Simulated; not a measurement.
# What HF and r²SCAN cost for C2H6Al2

C2H6Al2 has 10 atoms, and is taken here as neutral and with spin multiplicity 1. A run at the r²SCAN-D4/def2-SVP level (94 basis functions) finished in 6.3 s, on 1 thread of an AMD EPYC (Zen 3). Every run below took under ten seconds.

Neighbour distances include: Al–Al 2.62 Å, Al–C 2.11 Å, C–C 1.22 Å, Al–H 1.55 to 1.83 Å. Single points, computed with an electronic-structure code. Each one ran with 1 thread of an AMD EPYC (Zen 3).
- r²SCAN-D4 (def2-SVP, 94 functions; no search from other starts): 6.3 s; energy −564.27795 hartree
- HF (STO-3G, 34 functions): 0.95 s; energy −556.22592 hartree

No ratio is drawn from the two times, since the runs differ in settings.

The r²SCAN-D4/def2-SVP run was launched with `dft run input.yaml --threads 1 --pin off --max-ram 2610MiB --events-out events.jsonl --progress --plain --runs-dir runs`.

Each time is the wall time of a single run on a host shared with other jobs, which makes it rough. The times of the program are those of a development build of December 2026. Unless noted, its times include a search for a lower state from other starts. The results hold for the settings shown, and need not be converged.
